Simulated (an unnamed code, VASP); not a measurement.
# The cost of calculations on Cs2PdCl4

The system is a crystal of composition Cs2PdCl4. A relaxation of cell and atoms at the r²SCAN+rVV10 level (7 atoms, 6×6×6 k mesh) finished in 2.2 min in the unnamed code, on 4 threads of an Arm Neoverse V2.

Starting cell: 7 atoms, space group R-3m, edges of 13.390 Å, angles of 18.6°, 30.43 Å³ per atom. Relaxation of cell and atoms, computed with the unnamed code. Settings: plane waves to 500 eV with PAW; a 6×6×6 k mesh; no spin polarisation. r²SCAN+rVV10 took 2.2 min on 4 threads of an Arm Neoverse V2. Result: relaxed volume 30.90 Å³/atom, no gap.

The cell is the same as at the start above. Single point with forces, stress and fields on a grid, computed with VASP 6.6.1. Settings: plane waves to 500 eV with PAW (Cl, Cs_sv, Pd); a 6×6×6 k mesh; no spin polarisation; PBEsol. Result: no gap, pressure 0.0 GPa, largest force 0.020 eV/Å.

The r²SCAN+rVV10 run was launched with `dft run input.yaml --threads 4 --pin off --max-ram 4608MiB --backend cpu --events-out ev --progress --plain --runs-dir out`.

Times are wall-clock times, each measured once on a host shared with other jobs, which makes it rough. The times of the unnamed code are those of a development build of December 2026. Results belong to these settings; their convergence is not shown here.
